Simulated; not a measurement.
C5H15BO at 10 levels of theory: results, times and hardware

C5H15BO has 22 atoms, and is taken here as neutral and with spin multiplicity 1. A run at the CCSD(T)/def2-TZVP level (300 basis functions) finished in 2.1 min, on 8 threads of an AMD EPYC 9R45 (Zen 5). Every run below took under five minutes.

Neighbour distances: C–O 1.41 Å, B–O 1.83 Å, B–C 1.61 Å, C–H 1.09 to 1.10 Å. Single points, run with an electronic-structure code. Each run used 8 threads of an AMD EPYC 9R45 (Zen 5).

Method     Basis                      Energy (hartree)  Dipole (D)  Wall time  Notes
LDA        def2-TZVPP                 −297.00409        3.49        1.2 s      also forces
PBE-D4     def2-TZVPP                 −299.34232        3.52        1.6 s      also forces
B97M-V     def2-TZVPP                 −299.74357        3.51        4.8 s      also forces
r²SCAN-D4  def2-TZVPP                 −299.56757        3.56        2.4 s      also forces
B3LYP-D4   def2-TZVPP                 −299.79480        3.63        3.1 s      also forces
PBE0-D4    def2-TZVPP                 −299.39042        3.59        3.2 s      also forces
ωB97M-V    def2-TZVPP                 −299.58012        3.63        5.9 s      also forces
PBE-QIDH   def2-TZVPP                 −299.34063        –           4.0 s
MP2        def2-TZVPP                 −298.98247        –           3.1 s
CCSD(T)    def2-TZVP (300 functions)  −299.06888        –           2.1 min

With matching settings and hardware, r²SCAN-D4/def2-TZVPP took about 1.5 times as long as PBE-D4/def2-TZVPP, and ωB97M-V/def2-TZVPP about 3.6 times. No ratio to PBE-D4/def2-TZVPP is drawn for PBE-QIDH/def2-TZVPP, MP2/def2-TZVPP or CCSD(T)/def2-TZVP, since the runs differ in settings.

The CCSD(T)/def2-TZVP run was launched with:
    dft run input.yaml --threads 8 --pin off --max-ram 18432MiB --backend cpu --events-out ev --progress --plain --runs-dir out

Each time is the wall time of a single run on a host shared with other jobs, which makes it rough. The times of the program are those of a development build of December 2026. Unless noted, its times include a search for a lower state from other starts. The results hold for the settings shown, and need not be converged.
